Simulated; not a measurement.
Zr32O63F: results and run times by method

The system is a supercell of composition Zr32O63F with a charge of −1 per cell. A run at the HSE06 level (96 atoms, 1×1×1 shifted k mesh) finished in 34 s, on one NVIDIA GB200 GPU and 8 threads of an Arm Neoverse V2. Every run below took under a minute.

Cell: 96 atoms, edges of 10.256, 10.423 and 10.590 Å, angles of 90°, 99.6° and 90°, 11.63 Å³ per atom. Single point with forces, populations and analysis of states, run with an electronic-structure code. Settings: plane waves to 420 eV with PAW; a 1×1×1 shifted k mesh; no spin polarisation; symmetry off. HSE06 took 34 s on one NVIDIA GB200 GPU and 8 threads of an Arm Neoverse V2. Result: gap 0.32 eV, largest force 0.255 eV/Å.

At one k point in this cell, the results of HSE06 may be off.

Starting cell: 96 atoms, edges of 10.256, 10.423 and 10.590 Å, angles of 90°, 99.6° and 90°, 11.63 Å³ per atom. Its atoms' positions may differ from those above. Relaxation of the atoms, computed with an electronic-structure code. Further output: populations. Settings: plane waves to 420 eV with PAW; a 1×1×1 shifted k mesh; no spin polarisation; symmetry off. PBEsol took 6.3 s on one NVIDIA GB200 GPU and 8 threads of an Arm Neoverse V2. Result: gap 0.14 eV.

The HSE06 run was launched with:
    dft run in.yaml --threads 8 --pin off --max-ram 118750MiB --runs-dir r --events-out ev --progress --plain --backend cuda --devices 0, --max-vram 170GiB

Each time is the wall time of a single run on a host shared with other jobs, which makes it rough. Other jobs may have used the GPU too. The program was a development build of December 2026, and later builds may differ in speed. Gaps lie between the cell's highest filled and lowest empty level on the k mesh. The results hold for the settings shown, and need not be converged.
